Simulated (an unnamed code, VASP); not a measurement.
# B32As31O: results and run times by method

The system is a supercell of composition B32As31O with a charge of −1 per cell. A run at the HSE06 level (64 atoms, 1×1×1 shifted k mesh) finished in 15 s in the unnamed code, on one NVIDIA GB200 GPU and 8 threads of an Arm Neoverse V2.

Cell: 64 atoms, edges of 9.536 Å, angles of 90°, 13.55 Å³ per atom. Single point with forces, populations and analysis of states, computed with the unnamed code. Settings: plane waves to 420 eV with PAW; a 1×1×1 shifted k mesh; no spin polarisation; symmetry off. HSE06 took 15 s on one NVIDIA GB200 GPU and 8 threads of an Arm Neoverse V2. Result: gap 1.26 eV, largest force 0.189 eV/Å.

At one k point in this cell, the results of HSE06 may be off.

The cell is the same as above. Single point with forces and stress, run with VASP 6.6.1. Settings: plane waves to 520 eV with PAW (As, B, O); a 1×1×1 shifted k mesh; no spin polarisation; symmetry off; PBEsol, with 1 MPI rank on an AMD EPYC 7R13 (Zen 3). Result: largest force 0.286 eV/Å.

The HSE06 run was launched with `dft run in.yaml --threads 8 --pin off --max-ram 118750MiB --runs-dir r --events-out ev --progress --plain --backend cuda --devices 0, --max-vram 170GiB`.

Times are wall-clock times, each measured once on a shared host, where other jobs can slow it. Other jobs may have used the GPU too. The unnamed code was a development build of December 2026, and later builds may differ in speed. Gaps lie between the cell's highest filled and lowest empty level on the k mesh. The results hold for the settings shown, and need not be converged.
